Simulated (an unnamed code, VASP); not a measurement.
# SrCl2: PBEsol and r²SCAN

The system is a periodic cell of composition SrCl2. A relaxation of cell and atoms at the r²SCAN+rVV10 level (6 atoms, 4×4×4 k mesh) needed 87 s in the unnamed code, on 2 threads of an Arm Neoverse V2.

Starting cell: 6 atoms, edges of 5.602, 5.602 and 7.955 Å, angles of 110.1°, 110.1° and 90°, 36.36 Å³ per atom. Relaxation of cell and atoms, computed with the unnamed code. Settings: plane waves to 500 eV with PAW; a 4×4×4 k mesh; no spin polarisation. r²SCAN+rVV10 took 87 s on 2 threads of an Arm Neoverse V2. Result: relaxed volume 36.37 Å³/atom, gap 6.07 eV.

The cell is the same as at the start above. Single point with forces and stress, computed with VASP 6.6.1. Settings: plane waves to 500 eV with PAW (Cl, Sr_sv); a 4×4×4 k mesh; no spin polarisation; PBEsol with 1 MPI rank on an Intel Xeon. Result: gap 5.52 eV, pressure 0.1 GPa, largest force 0.010 eV/Å.

The r²SCAN+rVV10 run was launched with `dft run input.yaml --threads 2 --pin off --max-ram 2211MiB --backend cpu --events-out ev --progress --plain --runs-dir out`.

Times are wall-clock times, each measured once on a shared host, where other jobs can slow it. The unnamed code was a development build of December 2026, and later builds may differ in speed. Gaps are read on the k mesh, which can miss the band edges. Results belong to these settings; their convergence is not shown here.
